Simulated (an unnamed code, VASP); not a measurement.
# The cost of calculations on NiCl

The system is a crystal of composition NiCl. A run at the PBE0 level (2 atoms, 6×6×6 k mesh) finished in 65 s in the unnamed code, on 2 threads of an Arm Neoverse V1.

Cell: 2 atoms, space group F-43m, edges of 3.733 Å, angles of 60°, 18.39 Å³ per atom. Single point with forces, stress, DOS, Bader charges, populations and fields on a grid, run with the unnamed code. Settings: plane waves to 420 eV with PAW; a 6×6×6 k mesh; spin-polarised. PBE0 took 65 s on 2 threads of an Arm Neoverse V1. Result: no gap, pressure −1.4 GPa, net moment 1.00 μB.

Another cell: 2 atoms, space group F-43m, edges of 3.718 Å, angles of 60°, 18.17 Å³ per atom. Single point with populations, computed with VASP 6.6.1. Settings: plane waves to 600 eV with PAW (Cl, Ni); a 14×14×14 k mesh; spin-polarised; PBE. Result: no gap, pressure 0.2 GPa, net moment 1.00 μB.

A busy host probably lengthened the run of PBE.

The PBE0 run was launched with `dft run input.yaml --threads 2 --pin off --max-ram 5120MiB --backend cpu --events-out ev --progress --plain --runs-dir out`.

Times are wall-clock times, each measured once on a shared host, where other jobs can slow it. The times of the unnamed code are those of a development build of December 2026. With spin, its times can include a search for a lower state. Results belong to these settings; their convergence is not shown here.
